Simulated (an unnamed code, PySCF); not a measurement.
# How long does CCSD(T) take for BSiNH4F2?

BSiNH4F2 (SMILES N[SiH2]B(F)F) has 9 atoms, and is taken here as neutral and with spin multiplicity 1. A run at the CCSD(T)/def2-TZVPP level (222 basis functions) needed 48 s in the unnamed code, on 2 threads of an AMD EPYC 9R45 (Zen 5).

Neighbour distances include: Si–N 1.72 Å, B–Si 2.04 Å, B–F 1.32 Å, Si–H 1.49 Å. Single points, computed with the unnamed code. Each run used 2 threads of an AMD EPYC 9R45 (Zen 5).

| Method | Basis | Energy (hartree) | Correlation energy (hartree) | HOMO–LUMO gap (eV) | Dipole (D) | Wall time | Notes |
| --- | --- | --- | --- | --- | --- | --- | --- |
| LDA | def2-TZVPP (222 functions) | −568.28122 | – | 4.03 | – | 0.65 s |  |
| revPBE-D4 | def2-TZVPP (222 functions) | −571.31458 | – | 4.21 | – | 0.95 s |  |
| B97M-V | def2-TZVPP (222 functions) | −571.31195 | – | 4.70 | – | 3.4 s |  |
| r²SCAN-D4 | def2-TZVPP (222 functions) | −571.30251 | – | 4.73 | 1.63 | 2.1 s | also forces |
| HSE06-D4 | def2-TZVPP (222 functions) | −571.02914 | – | 5.72 | – | 1.6 s |  |
| PBE0-D4 | def2-TZVPP (222 functions) | −571.04869 | – | 6.51 | – | 1.2 s |  |
| r²SCANh-D4 | def2-TZVPP (222 functions) | −571.28696 | – | 5.59 | – | 2.1 s |  |
| PBE-QIDH | def2-TZVPP (222 functions) | −570.92665 | – | – | – | 2.5 s | 9 frozen orbitals |
| MP2 | def2-QZVPP (418 functions) | −570.58133 | −1.00463 | – | – | 9.0 s | 9 frozen orbitals |
| RPA@PBE | def2-TZVPP (222 functions) | −570.96329 | −1.47189 | – | – | 2.4 s | 9 frozen orbitals |
| CCSD(T) | def2-TZVPP (222 functions) | −570.54073 | −0.98603 | – | – | 48 s | 9 frozen orbitals |

With matching settings and hardware, PBE-QIDH/def2-TZVPP took about 0.74 times as long as B97M-V/def2-TZVPP, RPA@PBE/def2-TZVPP about 0.71 times and CCSD(T)/def2-TZVPP about 14 times. A ratio under one can come from fewer iterations or a quieter host. No ratio to B97M-V/def2-TZVPP is drawn for MP2/def2-QZVPP, since the runs differ in settings.

Another geometry was used too. Neighbour distances include: Si–N 1.73 Å, B–Si 2.03 Å, B–F 1.32 Å, Si–H 1.50 to 1.51 Å. NMR calculations, computed with PySCF 2.14.0 (with in-house routines). Settings: density fitting. Each run used 1 thread of an Intel Xeon at 2.5 GHz.

| Method | Basis | Mean H shielding (ppm) | HOMO–LUMO gap (eV) | Notes |
| --- | --- | --- | --- | --- |
| KT3 | pcSseg-2 (243 functions) | 28.93 | 4.47 |  |
| PBE0 | pcSseg-1 (112 functions) | 28.74 | 6.63 | continuum solvent, dimethylsulfoxide |

The CCSD(T)/def2-TZVPP run was launched with `dft run in.yaml --threads 2 --pin off --events-out ev --progress --plain --max-ram 4352MiB`.

Times are wall-clock times, each measured once on a shared host, where other jobs can slow it. The times of the unnamed code are those of a development build of December 2026. Unless noted, its times include a search for a lower state from other starts. Results belong to these settings; their convergence is not shown here.
